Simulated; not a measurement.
# Si2H3O: results and run times by method

Si2H3O has 6 atoms, and is taken here as neutral and with spin multiplicity 2. A run at the CCSD(T)/def2-TZVPP level (157 basis functions) took 61 s, on 2 threads of an Arm Neoverse V2. Every run below took under five minutes.

Neighbour distances: Si–O 1.65 Å, Si–H 1.49 to 1.54 Å. Single points, computed with an electronic-structure code. Settings: def2-TZVPP (157 functions); unrestricted. Each run used 2 threads of an Arm Neoverse V2.
- PBE-D4: 4.5 s; energy −655.65396 hartree
- r²SCAN-D4: 15 s; energy −655.94046 hartree
- B3LYP-D4: 5.0 s; energy −656.08770 hartree
- PBE0-D4: 6.0 s; energy −655.70690 hartree
- ωB97M-V: 14 s; energy −655.96667 hartree
- CCSD(T) (11 frozen orbitals): 61 s; energy −655.00955 hartree, correlation energy −0.48615 hartree

No ratio to PBE-D4 is drawn for the higher levels, because of different settings or searches for a lower state. ⟨S²⟩ of the unrestricted determinant reaches 1.02, against 0.75 for a pure spin state. The T1 diagnostic reaches 0.053, so coupled cluster is less dependable here than usual.

The CCSD(T) run was launched with `dft run in.yaml --threads 2 --pin off --events-out ev --progress --plain --max-ram 4352MiB`.

Times are wall-clock times, each measured once on a host shared with other jobs, which makes it rough. The times of the program are those of a development build of December 2026. Unless noted, its times include a search for a lower state from other starts. Results belong to these settings; their convergence is not shown here.
